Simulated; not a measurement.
# What PBE and CCSD(T) cost for LiBSiH3S

LiBSiH3S has 7 atoms, and is taken here with a charge of −1 and with spin multiplicity 1. A run at the CCSD(T)/def2-TZVPPD level (209 basis functions) needed 77 s, on 2 threads of an Arm Neoverse V2.

Neighbour distances include: B–S 1.78 Å, B–Si 1.96 Å, Li–Si 2.41 Å, Li–B 2.09 Å. Single points, run with an electronic-structure code. Settings: def2-TZVPPD (209 functions). Each run used 2 threads of an Arm Neoverse V2.

| Method | Energy (hartree) | Correlation energy (hartree) | HOMO–LUMO gap (eV) | Wall time | Notes |
| --- | --- | --- | --- | --- | --- |
| PBE-D4 | −721.50881 | – | – | 4.1 s |  |
| r²SCAN-D4 | −721.80987 | – | – | 9.5 s |  |
| B3LYP-D4 | −721.94747 | – | – | 4.8 s |  |
| PBE0-D4 | −721.57185 | – | 1.98 | 4.6 s |  |
| ωB97M-V | −721.80860 | – | – | 18 s |  |
| CCSD(T) | −720.87310 | −0.54802 | – | 77 s | 11 frozen orbitals |

On like hardware and at like settings, r²SCAN-D4 took about 2.3 times as long as PBE-D4, ωB97M-V about 4.4 times and CCSD(T) about 19 times. The highest filled level lies above zero in at least one run, where the extra charge is then held only by the finite basis.

The CCSD(T) run was launched with `dft run in.yaml --threads 2 --pin off --events-out ev --progress --plain --max-ram 4352MiB`.

Times are wall-clock times, each measured once on a host shared with other jobs, which makes it rough. The times of the program are those of a development build of December 2026. Unless noted, its times include a search for a lower state from other starts. Results belong to these settings; their convergence is not shown here.
